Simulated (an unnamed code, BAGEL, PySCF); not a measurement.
# The cost of calculations on SiNH3ClF

SiNH3ClF (SMILES N[SiH](F)Cl) has 7 atoms, and is taken here as neutral and with spin multiplicity 1. A run at the MP2/x2c-TZVPPall level (188 basis functions) needed 23 s in PySCF, on 1 thread of an Arm Neoverse V1.

Neighbour distances include: Si–Cl 2.04 Å, Si–F 1.59 Å, Si–N 1.69 Å, Si–H 1.47 Å. Single points, run with BAGEL 1.2.2. Settings: def2-SVP (79 functions); density fitting with qzvpp-jkfit. Hardware for each run: 1 thread of an Arm Neoverse V2.
- HF: 1.4 s; energy −903.85833 hartree, HOMO–LUMO gap 16.39 eV, dipole 2.73 D
- B3LYP: 6.6 s; energy −905.90692 hartree, HOMO–LUMO gap 8.81 eV, dipole 2.56 D
- PBE0: 6.6 s; energy −905.44479 hartree, HOMO–LUMO gap 9.49 eV, dipole 2.62 D

No ratio to HF is drawn for B3LYP or PBE0, because of a very short run.

The geometry is the same as above. Single point, run with PySCF 2.14.0. Settings: x2c-TZVPPall (188 functions); sfX2C. MP2 (12 frozen orbitals) took 23 s on 1 thread of an Arm Neoverse V1. Result: energy −907.22832 hartree, correlation energy −0.77072 hartree.

Neighbour distances at the start include: Si–Cl 2.13 Å, Si–F 1.59 Å, Si–N 1.82 Å, Si–H 1.46 Å. Geometry optimisation, computed with the unnamed code. Settings: def2-SVP (79 functions), PBE-D4. Result: energy −905.37598 hartree, dipole 2.78 D.

The MP2/x2c-TZVPPall run was launched with `OMP_NUM_THREADS=1 python job.py`.

Times are wall-clock times, each measured once on a host shared with other jobs, which makes it rough. The unnamed code was a development build of December 2026. Results belong to these settings; their convergence is not shown here.
